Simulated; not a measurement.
# How long does CCSD(T) take for C4H7BCl2O?

C4H7BCl2O (SMILES CC(=O)C(C)B(Cl)Cl) has 15 atoms, and is taken here as neutral and with spin multiplicity 1. A run at the CCSD(T)/def2-SVP level (155 basis functions) needed 50 s, on 4 threads of an Arm Neoverse V1. Every run below took under a minute.

Neighbour distances include: B–Cl 1.75 to 1.77 Å, C–O 1.21 Å, C–C 1.51 to 1.55 Å, B–C 1.58 Å. Single points, run with an electronic-structure code. Each run used 4 threads of an Arm Neoverse V1.

| Method | Basis | Energy (hartree) | Correlation energy (hartree) | HOMO–LUMO gap (eV) | Dipole (D) | Wall time | Notes |
| --- | --- | --- | --- | --- | --- | --- | --- |
| PBE0 | def2-SVPD (233 functions) | −1176.15674 | – | 5.62 | 2.73 | 9.6 s | also forces |
| MP2 | def2-TZVPP (368 functions) | −1175.68793 | −1.37893 | – | – | 13 s | 16 frozen orbitals |
| CCSD(T) | def2-SVP (155 functions) | −1174.90520 | −1.19271 | – | – | 50 s | 16 frozen orbitals |

No ratio to PBE0/def2-SVPD is drawn for MP2/def2-TZVPP or CCSD(T)/def2-SVP, since the runs differ in settings.

Another geometry was used too. Neighbour distances include: B–Cl 1.71 to 1.72 Å, C–O 1.20 Å, C–C 1.50 to 1.54 Å, B–C 1.60 Å. Single point, computed with an electronic-structure code. Settings: def2-SVP (155 functions); no search from other starts. r²SCAN-D4 took 2.6 s on 4 threads of an Arm Neoverse V1. Result: energy −1176.52863 hartree.

The CCSD(T)/def2-SVP run was launched with `dft run input.yaml --threads 4 --pin off --max-ram 7830MiB --events-out events.jsonl --progress --plain --runs-dir runs`.

Times are wall-clock times, each measured once on a host shared with other jobs, which makes it rough. The program was a development build of December 2026, and later builds may differ in speed. Unless noted, its times include a search for a lower state from other starts. The results hold for the settings shown, and need not be converged.
